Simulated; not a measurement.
# What PBEsol and r²SCAN cost for HgAl2Te4

The system is a crystal of composition HgAl2Te4. A relaxation of cell and atoms at the r²SCAN+rVV10 level (7 atoms, 6×6×4 k mesh) finished in 2.7 min, on 4 threads of an Arm Neoverse V2. Every run below took under five minutes.

Starting cell: 7 atoms, space group C2/m, edges of 8.842, 8.842 and 6.720 Å, angles of 120.9°, 120.9° and 27.5°, 29.40 Å³ per atom. Relaxation of cell and atoms, computed with an electronic-structure code. Settings: plane waves to 500 eV with PAW; a 6×6×4 k mesh; no spin polarisation. r²SCAN+rVV10 took 2.7 min on 4 threads of an Arm Neoverse V2. Result: relaxed volume 30.14 Å³/atom, gap 0.60 eV.

Starting cell: 7 atoms, space group C2/m, edges of 8.354, 8.354 and 7.465 Å, angles of 116.4°, 116.4° and 29.9°, 32.97 Å³ per atom. Relaxation of cell and atoms, run with an electronic-structure code. Settings: plane waves to 420 eV with PAW; a 6×6×4 k mesh; no spin polarisation. PBEsol took 1.7 min on 4 threads of an Arm Neoverse V2. Result: relaxed volume 29.40 Å³/atom, gap 0.41 eV.

The r²SCAN+rVV10 run was launched with `dft run input.yaml --threads 4 --pin off --max-ram 4608MiB --backend cpu --events-out ev --progress --plain --runs-dir out`.

Each time is the wall time of a single run on a shared host, where other jobs can slow it. The program was a development build of December 2026, and later builds may differ in speed. Gaps are read on the k mesh, which can miss the band edges. Results belong to these settings; their convergence is not shown here.
